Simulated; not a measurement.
# How long does r²SCAN take for YCu?

The system is a crystal of composition YCu. A run at the r²SCAN level (2 atoms, 8×8×8 k mesh) took 4.3 s, on 2 threads of an Arm Neoverse V2. Every run below took under ten seconds.

Cell: 2 atoms, space group Fm-3m, edges of 4.070 Å, angles of 60°, 23.84 Å³ per atom. Single points with forces, stress and bands on a path, run with an electronic-structure code. Settings: an 8×8×8 k mesh; no spin polarisation. Each one ran with 2 threads of an Arm Neoverse V2.
- BLYP (plane waves to 420 eV with PAW): 1.9 s; no gap, pressure 2.4 GPa
- PBE (plane waves to 420 eV with PAW): 1.8 s; no gap, pressure 0.0 GPa
- r²SCAN (plane waves to 500 eV with PAW): 4.3 s; no gap, pressure −0.8 GPa

No ratio to PBE is drawn for r²SCAN, since the runs differ in settings.

The r²SCAN run was launched with `dft run input.yaml --threads 2 --pin off --max-ram 5632MiB --backend cpu --events-out ev --progress --plain --runs-dir out`.

Times are wall-clock times, each measured once on a shared host, where other jobs can slow it. The times of the program are those of a development build of December 2026. The results hold for the settings shown, and need not be converged.
